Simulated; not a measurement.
# What r²SCAN and CCSD(T) cost for InNH2OCl

InNH2OCl (SMILES O[NH][In+][Cl]) has 6 atoms, and is taken here with a charge of +1 and with spin multiplicity 1. A run at the CCSD(T)/def2-TZVP level (161 basis functions) took 17 s, on 2 threads of an Intel Xeon 6975P-C (Granite Rapids). Every run below took under a minute.

Neighbour distances include: In–Cl 2.35 Å, In–N 2.45 Å, N–O 1.32 Å, O–H 0.98 Å. Single points, computed with an electronic-structure code. Each one ran with 2 threads of an Intel Xeon 6975P-C (Granite Rapids).

| Method | Basis | Energy (hartree) | HOMO–LUMO gap (eV) | Wall time | Notes |
| --- | --- | --- | --- | --- | --- |
| r²SCAN-D4 | def2-SVP (82 functions) | −780.93107 | 1.97 | 0.75 s | no search from other starts; core potential |
| HF | STO-3G (48 functions) | −6266.01903 | – | 0.28 s |  |

No ratio is drawn from the two times, since the runs differ in settings.

Another geometry was used too. Neighbour distances include: In–Cl 2.28 Å, In–N 2.16 Å, N–O 1.34 Å, O–H 0.97 Å. Single point, computed with an electronic-structure code. Settings: def2-TZVP (161 functions); core potential. CCSD(T) (11 frozen orbitals) took 17 s on 2 threads of an Intel Xeon 6975P-C (Granite Rapids). Result: energy −779.90160 hartree, correlation energy −0.94437 hartree.

The CCSD(T)/def2-TZVP run was launched with `dft run input.yaml --threads 2 --pin off --max-ram 4350MiB --events-out events.jsonl --progress --plain --runs-dir runs`.

Each time is the wall time of a single run on a shared host, where other jobs can slow it. The program was a development build of December 2026, and later builds may differ in speed. Unless noted, its times include a search for a lower state from other starts. The results hold for the settings shown, and need not be converged.
